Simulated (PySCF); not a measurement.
# C7H13F at 2 levels of theory: results, times and hardware

C7H13F (SMILES CC(C)=C(C)CCF) has 21 atoms, and is taken here as neutral and with spin multiplicity 1. An NMR calculation at the PBE0/pcSseg-1 level (201 basis functions) took 19 s in PySCF, on 1 thread of an AMD EPYC 9R45 (Zen 5). Every run below took under a minute.

Neighbour distances: C–F 1.37 Å, C–C 1.35 to 1.52 Å, C–H 1.10 Å. TDDFT calculation with polarisability, run with PySCF 2.14.0 (with in-house routines). Settings: def2-SVPD (267 functions); density fitting; continuum solvent, cyclohexane. ωB97X-D (6 singlets) took 32 s on 1 thread of an AMD EPYC 9R45 (Zen 5). Result: lowest singlet excitation 6.37 eV, HOMO–LUMO gap 10.46 eV.

The geometry is the same as above. NMR calculation, run with PySCF 2.14.0 (with in-house routines). Settings: pcSseg-1 (201 functions); density fitting; continuum solvent, water. PBE0 took 19 s on 1 thread of an AMD EPYC 9R45 (Zen 5). Result: mean C shielding 119.7 ppm, mean H shielding 28.99 ppm, HOMO–LUMO gap 7.01 eV.

Times are wall-clock times, each measured once on a host shared with other jobs, which makes it rough. The results hold for the settings shown, and need not be converged.
